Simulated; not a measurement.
# Ge2Te: results and run times by method

Ge2Te has 3 atoms, and is taken here with a charge of +1 and with spin multiplicity 4, which need not be its ground state. A run at the CCSD(T)/def2-SVP level (90 basis functions) finished in 12 s, on 4 threads of an Arm Neoverse N1, building on an earlier run. Every run below took under a minute.

Neighbour distances: Ge–Te 2.75 Å, Ge–Ge 2.39 Å. Single points, computed with an electronic-structure code. Settings: unrestricted; no search from other starts; core potential; started from an earlier run. Hardware for each run: 4 threads of an Arm Neoverse N1.

| Method | Basis | Energy (hartree) | Correlation energy (hartree) | Wall time | Notes |
| --- | --- | --- | --- | --- | --- |
| PBE-D4 | def2-TZVP (146 functions) | −4421.12489 | – | 9.0 s |  |
| B97M-V | def2-TZVP (146 functions) | −4420.94302 | – | 44 s |  |
| r²SCAN-D4 | def2-TZVP (146 functions) | −4421.82699 | – | 24 s |  |
| HF | def2-TZVP (146 functions) | −4417.48741 | – | 7.5 s |  |
| CAM-B3LYP-D4 | def2-TZVP (146 functions) | −4421.96687 | – | 16 s |  |
| LC-ωPBE | def2-TZVP (146 functions) | −4421.18409 | – | 15 s |  |
| PBE0-D4 | def2-TZVP (146 functions) | −4421.23380 | – | 19 s |  |
| B2PLYP | def2-TZVP (146 functions) | −4420.82482 | – | 17 s | 22 frozen orbitals |
| MP2 | def2-TZVP (146 functions) | −4418.33292 | −0.84551 | 8.0 s | 22 frozen orbitals |
| RPA@PBE | def2-TZVP (146 functions) | −4418.61842 | −1.19991 | 8.0 s | 22 frozen orbitals |
| CCSD(T) | def2-SVP (90 functions) | −4417.45430 | −0.51062 | 12 s | 22 frozen orbitals |

No ratio to PBE-D4/def2-TZVP is drawn for the higher levels, because of different settings or a start from an earlier run.

The CCSD(T)/def2-SVP run was launched with `dft run in.yaml --threads 4 --pin off --events-out ev --progress --plain --max-ram 3916MiB`.

Each time is the wall time of a single run on a shared host, where other jobs can slow it. The program was a development build of December 2026, and later builds may differ in speed. The results hold for the settings shown, and need not be converged.
